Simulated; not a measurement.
# Al2H2S2F4: results and run times by method

Al2H2S2F4 has 10 atoms, and is taken here as neutral and with spin multiplicity 1. A run at the r²SCAN-D4/def2-SVP level (138 basis functions) needed 4.8 s, on 2 threads of an Arm Neoverse V2. Every run below took under ten seconds.

Neighbour distances include: S–S 2.08 Å, Al–S 2.29 to 2.40 Å, Al–F 1.63 to 1.84 Å, S–H 1.35 Å. Single points, run with an electronic-structure code. Each run used 2 threads of an Arm Neoverse V2.
- r²SCAN-D4 (def2-SVP, 138 functions; no search from other starts): 4.8 s; energy −1681.22584 hartree, HOMO–LUMO gap 3.93 eV
- HF (STO-3G, 58 functions): 0.44 s; energy −1658.00448 hartree

No cost ratio is given, since the runs differ in settings.

The r²SCAN-D4/def2-SVP run was launched with `dft run input.yaml --threads 2 --pin off --max-ram 6090MiB --events-out events.jsonl --progress --plain --runs-dir runs`.

Times are wall-clock times, each measured once on a shared host, where other jobs can slow it. The program was a development build of December 2026, and later builds may differ in speed. Unless noted, its times include a search for a lower state from other starts. The results hold for the settings shown, and need not be converged.
